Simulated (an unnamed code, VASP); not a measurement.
# YBBr6: results and run times by method

The system is a crystal of composition YBBr6. A relaxation of cell and atoms at the r²SCAN+rVV10 level (8 atoms, 4×4×4 k mesh) took 60 s in the unnamed code, on 4 threads of an Arm Neoverse V1.

Starting cell: 8 atoms, space group R-3m, edges of 7.289 Å, angles of 111.6°, 33.96 Å³ per atom. Relaxation of cell and atoms, computed with the unnamed code. Settings: plane waves to 500 eV with PAW; a 4×4×4 k mesh; no spin polarisation. r²SCAN+rVV10 took 60 s on 4 threads of an Arm Neoverse V1. Result: relaxed volume 32.61 Å³/atom, gap 1.63 eV.

Another cell: 8 atoms, space group P1, edges of 9.101, 7.038 and 7.389 Å, angles of 114.3°, 117.3° and 107.2°, 38.39 Å³ per atom. Single point with forces, stress and fields on a grid, run with VASP 6.6.1. Settings: plane waves to 520 eV with PAW (B, Br, Y_sv); a 4×4×4 k mesh; no spin polarisation; PBEsol. Result: gap 3.74 eV, pressure 0.0 GPa, largest force 0.025 eV/Å.

A busy host probably lengthened the run of PBEsol.

The r²SCAN+rVV10 run was launched with `dft run input.yaml --threads 4 --pin off --max-ram 4608MiB --backend cpu --events-out ev --progress --plain --runs-dir out`.

Times are wall-clock times, each measured once on a host shared with other jobs, which makes it rough. The times of the unnamed code are those of a development build of December 2026. Gaps are read on the k mesh, which can miss the band edges. Results belong to these settings; their convergence is not shown here.
